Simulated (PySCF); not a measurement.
# C2H3CuF: results and run times by method

C2H3CuF has 7 atoms, and is taken here with a charge of +1 and with spin multiplicity 1. A run at the ωB97X-D3(BJ)/def2-TZVP level (156 basis functions) took 7.6 s in PySCF, on 1 thread of an Arm Neoverse V2.

Neighbour distances: Cu–C 2.03 to 2.32 Å, C–F 1.30 Å, C–C 1.37 Å, C–H 1.10 Å. Single points, run with PySCF 2.14.0 (with in-house routines). Settings: density fitting. Each run used 1 thread of an Arm Neoverse V2.

| Method | Basis | Energy (hartree) | HOMO–LUMO gap (eV) | Wall time | Notes |
| --- | --- | --- | --- | --- | --- |
| M06-L | def2-SV(P) (72 functions) | −1817.62924 | 3.80 | 5.0 s |  |
| ωB97X-D3(BJ) | def2-TZVP (156 functions) | −1818.17632 | 10.36 | 7.6 s | also fields on a grid |

No cost ratio is given, since the runs differ in settings.

Times are wall-clock times, each measured once on a host shared with other jobs, which makes it rough. Results belong to these settings; their convergence is not shown here.
